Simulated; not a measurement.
# Si4H8: results and run times by method

Si4H8 has 12 atoms, and is taken here with a charge of +1 and with spin multiplicity 2. A run at the CCSD(T)/def2-TZVP level (196 basis functions) finished in 9.4 min, on 4 threads of an Arm Neoverse V1, building on an earlier run. Every run below took under ten minutes.

Neighbour distances: Si–Si 2.37 Å, Si–H 1.50 Å. Single points, computed with an electronic-structure code. Settings: def2-TZVP (196 functions); unrestricted; no search from other starts; started from an earlier run. Hardware for each run: 4 threads of an Arm Neoverse V1.
- PBE-D4: 4.2 s; energy −1161.87477 hartree
- r²SCAN-D4: 9.5 s; energy −1162.36331 hartree
- PBE0-D4: 7.5 s; energy −1161.98850 hartree
- CCSD(T) (20 frozen orbitals): 9.4 min; energy −1160.64009 hartree, correlation energy −0.54752 hartree

No ratio to PBE-D4 is drawn for r²SCAN-D4, PBE0-D4 or CCSD(T), because of different settings or a start from an earlier run.

The CCSD(T) run was launched with `dft run in.yaml --threads 4 --pin off --events-out ev --progress --plain --max-ram 3916MiB`.

Times are wall-clock times, each measured once on a host shared with other jobs, which makes it rough. The program was a development build of December 2026, and later builds may differ in speed. Results belong to these settings; their convergence is not shown here.
